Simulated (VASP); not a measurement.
# Na3MoF6 at 3 levels of theory: results, times and hardware

The system is a crystal of composition Na3MoF6. A relaxation of cell and atoms at the r²SCAN level (10 atoms, 5×5×5 k mesh) needed 65 min in VASP, with 1 MPI rank on an AMD EPYC (Zen 5).

Starting cell: 10 atoms, space group Fm-3m, edges of 6.009 Å, angles of 60°, 15.34 Å³ per atom. Relaxations of cell and atoms, computed with VASP 6.6.1. Further output: populations. Settings: spin-polarised.

| Method | Basis | k mesh | Relaxed volume (Å³/atom) | Gap (eV) | Net moment (μB) | Wall time | Hardware |
| --- | --- | --- | --- | --- | --- | --- | --- |
| PBE | PAW (F, Mo_sv, Na_pv), 600 eV | 5×5×5 | 15.25 | 0.90 | 3.00 | 7.1 min | 1 MPI rank, Intel Xeon |
| PBEsol | PAW (F, Mo_sv, Na_pv), 600 eV | 4×4×4 | 14.62 | 0.71 | 3.00 | 8.2 min | 1 MPI rank, AMD EPYC (Zen 5) |
| r²SCAN | PAW (F, Mo_sv, Na_pv), 660 eV | 5×5×5 | 14.47 | 1.79 | 3.00 | 65 min | 1 MPI rank, AMD EPYC (Zen 5) |

No ratio to PBE is drawn for r²SCAN, since the runs differ in hardware and settings. The time of r²SCAN includes a first relaxation with PBE, which took 8.7 min.

Each step of the r²SCAN run was launched with `mpirun -np 1 vasp_std > vasp.out`.

Each time is the wall time of a single run on a shared host, where other jobs can slow it. Gaps are read on the k mesh, which can miss the band edges. Results belong to these settings; their convergence is not shown here.
